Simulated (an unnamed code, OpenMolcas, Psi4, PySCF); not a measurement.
# What PBE and CCSD(T) cost for SiH2OF2

SiH2OF2 (SMILES O[SiH](F)F) has 6 atoms, and is taken here as neutral and with spin multiplicity 1.

Neighbour distances: Si–F 1.58 Å, Si–O 1.61 Å, Si–H 1.46 Å, O–H 0.96 Å. Single points, run with PySCF 2.14.0.

| Method | Basis | Energy (hartree) | Correlation energy (hartree) | HOMO–LUMO gap (eV) | Dipole (D) | Wall time | Hardware | Notes |
| --- | --- | --- | --- | --- | --- | --- | --- | --- |
| PBE | 6-311+G** (108 functions) | −565.45282 | – | 7.75 | 1.17 | 18 s | 1 thread, Arm Neoverse V2 |  |
| SVWN5 | 6-311+G** (108 functions) | −562.92196 | – | 7.91 | 1.20 | 12 s | 1 thread, Arm Neoverse V2 |  |
| TPSS | 6-311+G** (108 functions) | −565.91065 | – | 8.04 | 1.18 | 37 s | 1 thread, Arm Neoverse V2 |  |
| r²SCAN | 6-311+G** (108 functions) | −565.73153 | – | 8.90 | 1.19 | 36 s | 1 thread, Arm Neoverse V2 |  |
| B3LYP | 6-311+G** (108 functions) | −565.89766 | – | 9.67 | 1.17 | 18 s | 1 thread, Arm Neoverse V2 |  |
| M06-2X | 6-311+G** (108 functions) | −565.76455 | – | 12.29 | 1.17 | 37 s | 1 thread, Arm Neoverse V2 |  |
| PBE0 | 6-311+G** (108 functions) | −565.47860 | – | 10.31 | 1.19 | 18 s | 1 thread, Arm Neoverse V2 |  |
| B2PLYP | 6-311+G** (108 functions) | −565.56325 | – | – | – | 18 s | 1 thread, Arm Neoverse V2 | 8 frozen orbitals |
| MP2 | x2c-TZVPall (142 functions) | −565.09362 | −1.01683 | – | – | 9.6 s | 1 thread, Intel Xeon Platinum 8259CL (Cascade Lake) |  |
| RPA@M06-L | cc-pV(D+d)Z (75 functions) | −564.93620 | – | – | – | 12 s | 1 thread, Intel Xeon Platinum 8259CL (Cascade Lake) | 8 frozen orbitals; density fitting with cc-pvqz-jkfit |
| G₀W₀@BP86 | def2-TZVP (142 functions) | – | – | 15.09 | – | 21 s | 1 thread, Intel Xeon Platinum 8488C (Sapphire Rapids) |  |
| CCSD(T) | 6-311+G** (108 functions) | −564.85074 | −0.73963 | – | – | 83 s | 1 thread, Arm Neoverse V2 | 8 frozen orbitals |

At the same numerical settings on the same kind of machine, PBE0/6-311+G** took about as long as PBE/6-311+G**, B2PLYP/6-311+G** about as long and CCSD(T)/6-311+G** about 4.5 times as long. No ratio to PBE/6-311+G** is drawn for MP2/x2c-TZVPall, RPA@M06-L/cc-pV(D+d)Z or G₀W₀@BP86/def2-TZVP, since the runs differ in hardware and settings. The GW gap is that between quasiparticle levels.

The geometry is the same as above. Single points, run with Psi4 1.11. Settings: 6-311+G** (108 functions).

| Method | Energy (hartree) | Correlation energy (hartree) | HOMO–LUMO gap (eV) | Dipole (D) | Hardware | Notes |
| --- | --- | --- | --- | --- | --- | --- |
| PBE | −565.45281 | – | 7.75 | 1.17 | 1 thread, Intel Xeon 6975P-C (Granite Rapids) | also forces |
| r²SCAN | −565.73150 | – | 8.90 | 1.19 | 1 thread, Intel Xeon Platinum 8488C (Sapphire Rapids) |  |
| HF | −564.11111 | – | 16.54 | 1.20 | 1 thread, Intel Xeon Platinum 8488C (Sapphire Rapids) | also forces |
| HSE06 | −565.52018 | – | 9.57 | 1.18 | 1 thread, Intel Xeon 6975P-C (Granite Rapids) |  |
| B2PLYP | −565.56325 | – | – | – | 1 thread, Intel Xeon Platinum 8488C (Sapphire Rapids) | 8 frozen orbitals; density fitting for correlation |
| MP2 | −564.82413 | −0.71302 | – | – | 1 thread, Intel Xeon Platinum 8488C (Sapphire Rapids) | 8 frozen orbitals |
| MP3 | −564.81920 | −0.70809 | – | – | 1 thread, Intel Xeon 6975P-C (Granite Rapids) | 8 frozen orbitals |
| CCSD | −564.83300 | −0.72188 | – | – | 1 thread, Intel Xeon Platinum 8488C (Sapphire Rapids) | 8 frozen orbitals |

MP2 gives 99 % of the correlation energy of CCSD.

Neighbour distances: Si–F 1.58 Å, Si–O 1.61 Å, Si–H 1.46 Å, O–H 0.96 Å. The geometry need not be a minimum. Single points, run with the unnamed code.

| Method | Basis | Energy (hartree) | Correlation energy (hartree) | HOMO–LUMO gap (eV) | Hardware | Notes |
| --- | --- | --- | --- | --- | --- | --- |
| PBE-D4 | def2-TZVPP (163 functions) | −565.51463 | – | – | 4 threads, AMD EPYC 7R13 (Zen 3) |  |
| r²SCAN-D4 | def2-TZVPP (163 functions) | −565.79468 | – | – | 4 threads, AMD EPYC 7R13 (Zen 3) |  |
| PBE0-D4 | def2-TZVPP (163 functions) | −565.54364 | – | 10.92 | 4 threads, AMD EPYC 7R13 (Zen 3) |  |
| PBE-QIDH | def2-TZVPP (163 functions) | −565.43168 | – | – | 4 threads, AMD EPYC 7R13 (Zen 3) | 8 frozen orbitals |
| MP2 | def2-QZVPP (301 functions) | −565.13996 | −0.93459 | – | 4 threads, Arm Neoverse V2 | 8 frozen orbitals |
| RPA@PBE | def2-TZVPP (163 functions) | −565.43040 | −1.30118 | – | 4 threads, AMD EPYC 7R13 (Zen 3) | 8 frozen orbitals |
| CCSD(T) | def2-TZVPP (163 functions) | −565.07299 | −0.89104 | – | 4 threads, AMD EPYC 7R13 (Zen 3) | 8 frozen orbitals |
| CCSD(T) | def2-QZVPP (301 functions) | −565.17315 | −0.96777 | – | 1 × NVIDIA H100 + 4 threads, AMD EPYC 7R13 (Zen 3) | 8 frozen orbitals |

MP2/def2-QZVPP gives 97 % of the correlation energy of CCSD(T)/def2-QZVPP.

Neighbour distances: Si–F 1.58 Å, Si–O 1.61 Å, Si–H 1.46 Å, O–H 0.96 Å. Single points, computed with OpenMolcas 26.06. Settings: 6-311+G** (108 functions). Each one ran with 1 thread of an AMD EPYC 7R43 (Zen 3).

| Method | Energy (hartree) | Correlation energy (hartree) | HOMO–LUMO gap (eV) | Dipole (D) | Notes |
| --- | --- | --- | --- | --- | --- |
| PBE | −565.45281 | – | 7.75 | 1.17 | also forces |
| r²SCAN | −565.73153 | – | 8.90 | 1.19 | also forces |
| HF | −564.11111 | – | 16.54 | 1.20 | also forces |
| B3LYP | −565.89766 | – | 9.67 | 1.17 | also forces |
| B2PLYP | −565.56325 | – | – | – | 8 frozen orbitals |
| MP2 | −564.82413 | −0.71302 | – | – | 8 frozen orbitals |
| CCSD(T) | −564.85074 | −0.73963 | – | – | 8 frozen orbitals; Cholesky decomposition |

The CCSD(T)/def2-QZVPP run was launched with `dft run in.yaml --threads 4 --pin off --events-out ev --progress --plain --max-ram 46080MiB --backend cuda --devices 0, --max-vram 37GiB`.

Each time is the wall time of a single run on a host shared with other jobs, which makes it rough. The results hold for the settings shown, and need not be converged.
